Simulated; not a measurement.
B2HOCl: results and run times by method

B2HOCl has 5 atoms, and is taken here as neutral and with spin multiplicity 1. A run at the CCSD(T)/def2-TZVPP level (149 basis functions) finished in 39 s, on 2 threads of an AMD EPYC. Every run below took under a minute.

Neighbour distances: B–O 1.31 to 1.33 Å, Cl–H 1.31 Å. No bond of normal length joins HCl and B2O, which come within 2.14 Å. Single points, computed with an electronic-structure code. Settings: def2-TZVPP (149 functions). Each one ran with 2 threads of an AMD EPYC.

Method     Energy (hartree)  Correlation energy (hartree)  HOMO–LUMO gap (eV)  Wall time  Notes
PBE-D4     −585.34655        –                             –                   3.0 s
r²SCAN-D4  −585.58967        –                             –                   6.5 s
B3LYP-D4   −585.73247        –                             –                   4.2 s
PBE0-D4    −585.39223        –                             5.31                4.8 s
ωB97M-V    −585.64807        –                             –                   12 s
CCSD(T)    −584.95905        −0.63672                      –                   39 s       8 frozen orbitals

With matching settings and hardware, r²SCAN-D4 took about 2.2 times as long as PBE-D4, ωB97M-V about 3.9 times and CCSD(T) about 13 times.

The CCSD(T) run was launched with:
    dft run in.yaml --threads 2 --pin off --events-out ev --progress --plain --max-ram 4352MiB

Each time is the wall time of a single run on a host shared with other jobs, which makes it rough. The program was a development build of December 2026, and later builds may differ in speed. Unless noted, its times include a search for a lower state from other starts. The results hold for the settings shown, and need not be converged.
